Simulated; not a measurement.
# The cost of calculations on Na3S

Na3S has 4 atoms, and is taken here as neutral and with spin multiplicity 2. A run at the PBE0-D4/def2-TZVP level (133 basis functions) finished in 0.95 s, on 4 threads of an AMD EPYC 9R45 (Zen 5), building on an earlier run. Every run below took under ten seconds.

Neighbour distances: Na–S 2.49 Å. Single points, computed with an electronic-structure code. Settings: def2-TZVP (133 functions); unrestricted; no search from other starts; started from an earlier run. Hardware for each run: 4 threads of an AMD EPYC 9R45 (Zen 5).

| Method | Energy (hartree) | Wall time |
| --- | --- | --- |
| PBE-D4 | −884.64737 | 0.70 s |
| r²SCAN-D4 | −885.04476 | 1.4 s |
| PBE0-D4 | −884.71810 | 0.95 s |

No ratio to PBE-D4 is drawn for r²SCAN-D4 or PBE0-D4, because of a start from an earlier run.

The PBE0-D4 run was launched with `dft run in.yaml --threads 4 --pin off --events-out ev --progress --plain --max-ram 3916MiB`.

Times are wall-clock times, each measured once on a host shared with other jobs, which makes it rough. The times of the program are those of a development build of December 2026. The results hold for the settings shown, and need not be converged.
